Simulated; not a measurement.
# C58H42Si2: results and run times by method

C58H42Si2 has 102 atoms, and is taken here with a charge of −1 and with spin multiplicity 2. A run at the PBE0-D4/def2-TZVP level (2124 basis functions) took 43 s, on one NVIDIA H100 GPU and 11 threads of an AMD EPYC 7R13 (Zen 3). Every run below took under a minute.

Neighbour distances: Si–C 1.85 to 1.89 Å, C–C 1.23 to 1.42 Å, C–H 1.10 to 1.11 Å. Single points, computed with an electronic-structure code. Settings: def2-TZVP (2124 functions); unrestricted; no search from other starts; density fitting. Each one ran with one NVIDIA H100 GPU and 11 threads of an AMD EPYC 7R13 (Zen 3).
- PBE-D4 (started from an earlier run): 23 s; energy −2811.98842 hartree
- revPBE-D4 (started from an earlier run): 19 s; energy −2814.71914 hartree
- PBE0-D4: 43 s; energy −2812.17234 hartree

No ratio to PBE-D4 is drawn for PBE0-D4, since the runs differ in settings.

The PBE0-D4 run was launched with `dft run in.yaml --threads 11 --pin off --events-out ev --progress --plain --max-ram 174080MiB --backend cuda --devices 0, --max-vram 75GiB`.

Times are wall-clock times, each measured once on a host shared with other jobs, which makes it rough. The times of the program are those of a development build of December 2026. The results hold for the settings shown, and need not be converged.
